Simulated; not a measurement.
Ta3 at 7 levels of theory: results, times and hardware

Ta3 has 3 atoms, and is taken here as neutral and with spin multiplicity 2. A run at the RPA@PBE/def2-TZVP level (120 basis functions) took 8.5 s, on 2 threads of an AMD EPYC 7R43 (Zen 3), building on an earlier run. Every run below took under a minute.

Neighbour distances: Ta–Ta 2.45 to 2.51 Å. Single points, computed with an electronic-structure code. Settings: def2-TZVP (120 functions); unrestricted; no search from other starts; core potential; started from an earlier run. Each run used 2 threads of an AMD EPYC 7R43 (Zen 3).

Method        Energy (hartree)  Correlation energy (hartree)  Wall time  Notes
PBE-D4        −170.93774        –                             12 s
r²SCAN-D4     −170.88332        –                             26 s
CAM-B3LYP-D4  −170.57766        –                             20 s
r²SCAN0-D4    −170.69968        –                             39 s
r²SCANh-D4    −170.80904        –                             33 s
B2PLYP        −170.42424        –                             43 s       no frozen orbitals
RPA@PBE       −170.22236        −1.52365                      8.5 s      no frozen orbitals

No ratio to PBE-D4 is drawn for the higher levels, because of a start from an earlier run. ⟨S²⟩ of the unrestricted determinant reaches 2.83, against 0.75 for a pure spin state.

The RPA@PBE run was launched with:
    dft run in.yaml --threads 2 --pin off --events-out ev --progress --plain --max-ram 4352MiB

Each time is the wall time of a single run on a shared host, where other jobs can slow it. The times of the program are those of a development build of December 2026. The results hold for the settings shown, and need not be converged.
